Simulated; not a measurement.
# AlSiHS2: results and run times by method

AlSiHS2 has 5 atoms, and is taken here as neutral and with spin multiplicity 1. A run at the r²SCAN-D4/def2-SVP level (77 basis functions) finished in 6.0 s, on 1 thread of an AMD EPYC (Zen 3).

Neighbour distances: Si–S 2.25 Å, Al–S 2.22 to 2.29 Å, Al–Si 2.37 Å, S–H 1.34 Å. Single points, computed with an electronic-structure code. Hardware for each run: 1 thread of an AMD EPYC (Zen 3).
- r²SCAN-D4 (def2-SVP, 77 functions; no search from other starts): 6.0 s; energy −1328.44418 hartree
- HF (STO-3G, 37 functions): 1.4 s; energy −1311.52117 hartree

No ratio is drawn from the two times, since the runs differ in settings.

The r²SCAN-D4/def2-SVP run was launched with `dft run input.yaml --threads 1 --pin off --max-ram 2610MiB --events-out events.jsonl --progress --plain --runs-dir runs`.

Times are wall-clock times, each measured once on a shared host, where other jobs can slow it. The times of the program are those of a development build of December 2026. Unless noted, its times include a search for a lower state from other starts. The results hold for the settings shown, and need not be converged.
